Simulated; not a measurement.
# How long does r²SCAN take for C5H6BrCl?

C5H6BrCl (SMILES ClC12CC(Br)C1C2) has 13 atoms, and is taken here as neutral and with spin multiplicity 1. A run at the r²SCAN-D4/def2-SVP level (150 basis functions) needed 1.3 s, on 4 threads of an Intel Xeon 6975P-C (Granite Rapids). Every run below took under ten seconds.

Neighbour distances: C–Br 1.95 Å, C–Cl 1.74 Å, C–C 1.49 to 1.54 Å, C–H 1.08 to 1.09 Å. Single points, run with an electronic-structure code. Each one ran with 4 threads of an Intel Xeon 6975P-C (Granite Rapids).

| Method | Basis | Energy (hartree) | Wall time | Notes |
| --- | --- | --- | --- | --- |
| r²SCAN-D4 | def2-SVP (150 functions) | −3227.69070 | 1.3 s | no search from other starts |
| HF | STO-3G (58 functions) | −3189.72070 | 0.22 s |  |

No cost ratio is given, since the runs differ in settings.

The r²SCAN-D4/def2-SVP run was launched with `dft run input.yaml --threads 4 --pin off --max-ram 7830MiB --events-out events.jsonl --progress --plain --runs-dir runs`.

Times are wall-clock times, each measured once on a host shared with other jobs, which makes it rough. The times of the program are those of a development build of December 2026. Unless noted, its times include a search for a lower state from other starts. The results hold for the settings shown, and need not be converged.
